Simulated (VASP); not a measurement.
# Pt: results and run times by method

The system is a crystal of composition Pt. A run at the r²SCAN level (2 atoms, 24×24×24 k mesh) took 25 min in VASP, with 1 MPI rank on an AMD EPYC (Zen 5).

Starting cell: 2 atoms, space group I4_1/amd, edges of 3.728 Å, angles of 97.4°, 97.4° and 137.8°, 16.23 Å³ per atom. Relaxations of cell and atoms, computed with VASP 6.6.1. Settings: plane waves to 600 eV with PAW (Pt); no spin polarisation.

| Method | k mesh | Relaxed volume (Å³/atom) | Gap (eV) | Wall time | Hardware |
| --- | --- | --- | --- | --- | --- |
| PBE | 8×8×8 | 17.11 | none | 3.1 min | 1 MPI rank, AMD EPYC 7R13 (Zen 3) |
| PBEsol | 24×24×24 | 16.43 | none | 30 min | 1 MPI rank, virtual AMD Turin |

No cost ratio is given, since the runs differ in hardware and settings. A busy host probably lengthened the run of PBEsol.

Another cell: 2 atoms, space group I4_1/amd, edges of 3.782 Å, angles of 97.2°, 97.2° and 138.4°, 16.78 Å³ per atom. Single point with forces and stress, run with VASP 6.6.1. Settings: plane waves to 520 eV with PAW (Pt); a 24×24×24 k mesh; no spin polarisation. r²SCAN took 25 min with 1 MPI rank on an AMD EPYC (Zen 5). Result: no gap, pressure 0.5 GPa.

The time of r²SCAN includes a first step with PBE, which took 4.8 min.

Each step of the r²SCAN run was launched with `mpirun -np 1 vasp_std > vasp.out`.

Each time is the wall time of a single run on a shared host, where other jobs can slow it. Results belong to these settings; their convergence is not shown here.
